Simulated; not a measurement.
# How long does HSE06 take for In16GeP15?

The system is a supercell of composition In16GeP15. A run at the HSE06 level (32 atoms, 1×1×1 shifted k mesh) took 3.5 min, on 8 threads of an Arm Neoverse V1, building on an earlier run. Every run below took under five minutes.

Cell: 32 atoms, edges of 10.233 Å, angles of 109.5°, 25.78 Å³ per atom. Single points with forces, computed with an electronic-structure code. Settings: a 1×1×1 shifted k mesh; spin-polarised; total moment held. Each run used 8 threads of an Arm Neoverse V1.

| Method | Basis | Gap (eV) | Largest force (eV/Å) | Net moment (μB) | Wall time | Notes |
| --- | --- | --- | --- | --- | --- | --- |
| PBE | PAW (an earlier set), 550 eV | 0.16 | 0.033 | 1.00 | 19 s |  |
| r²SCAN | PAW (an earlier set), 500 eV | 0.30 | 0.053 | 1.00 | 29 s |  |
| HSE06 | PAW (an earlier set), 420 eV | – | 0.196 | – | 3.5 min | started from an earlier run; also populations, field gradients and analysis of states |

No ratio to PBE is drawn for r²SCAN or HSE06, since the runs differ in settings. At one k point in this cell, the results of HSE06 may be off.

The HSE06 run was launched with `dft run input.yaml --threads 8 --pin off --max-ram 19783MiB --backend cpu --events-out ev --progress --plain --runs-dir out`.

Times are wall-clock times, each measured once on a shared host, where other jobs can slow it. The program was a development build of December 2026, and later builds may differ in speed. With spin, its times can include a search for a lower state. Gaps lie between the cell's highest filled and lowest empty level on the k mesh. The 1×1×1 mesh is coarse, and a denser one would cost more. Results belong to these settings; their convergence is not shown here.
